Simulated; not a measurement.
# Timings for GeSiHOCl: HF and r²SCAN

GeSiHOCl (SMILES Cl.[O]1[Si]#[Ge]1) has 5 atoms, and is taken here as neutral and with spin multiplicity 1. A run at the r²SCAN-D4/def2-SVP level (87 basis functions) finished in 1.4 s, on 2 threads of an Intel Xeon Platinum 8259CL (Cascade Lake). Every run below took under ten seconds.

Neighbour distances: Ge–Si 2.38 Å, Ge–O 1.89 Å, Si–O 1.68 Å, Cl–H 1.34 Å. No bond of normal length joins HCl and GeSiO, which come within 1.49 Å. Single points, run with an electronic-structure code. Hardware for each run: 2 threads of an Intel Xeon Platinum 8259CL (Cascade Lake).

| Method | Basis | Energy (hartree) | HOMO–LUMO gap (eV) | Wall time | Notes |
| --- | --- | --- | --- | --- | --- |
| r²SCAN-D4 | def2-SVP (87 functions) | −2901.84673 | 0.92 | 1.4 s | no search from other starts |
| HF | STO-3G (42 functions) | −2866.27194 | – | 0.30 s |  |

No cost ratio is given, since the runs differ in settings.

The r²SCAN-D4/def2-SVP run was launched with `dft run input.yaml --threads 2 --pin off --max-ram 4350MiB --events-out events.jsonl --progress --plain --runs-dir runs`.

Times are wall-clock times, each measured once on a shared host, where other jobs can slow it. The times of the program are those of a development build of December 2026. Unless noted, its times include a search for a lower state from other starts. The results hold for the settings shown, and need not be converged.
